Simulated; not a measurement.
Timings for C12H26: PBE and PBE0

C12H26 (SMILES CCCCCCCCCCCC) has 38 atoms, and is taken here as neutral and with spin multiplicity 3, which need not be its ground state. A run at the PBE0-D4/def2-SVP level (298 basis functions) took 2.9 min, on 4 threads of an Arm Neoverse V1. Every run below took under five minutes.

Neighbour distances: C–C 1.53 to 1.54 Å, C–H 1.11 Å. Single points, run with an electronic-structure code. Settings: def2-SVP (298 functions); unrestricted; no search from other starts. Hardware for each run: 4 threads of an Arm Neoverse V1.

Method   Energy (hartree)  Wall time  Notes
PBE-D4   −471.66526        40 s       started from an earlier run
PBE0-D4  −471.73496        2.9 min

No cost ratio is given, since the runs differ in settings.

The PBE0-D4 run was launched with:
    dft run in.yaml --threads 4 --pin off --events-out ev --progress --plain --max-ram 6963MiB

Each time is the wall time of a single run on a host shared with other jobs, which makes it rough. The times of the program are those of a development build of December 2026. The results hold for the settings shown, and need not be converged.
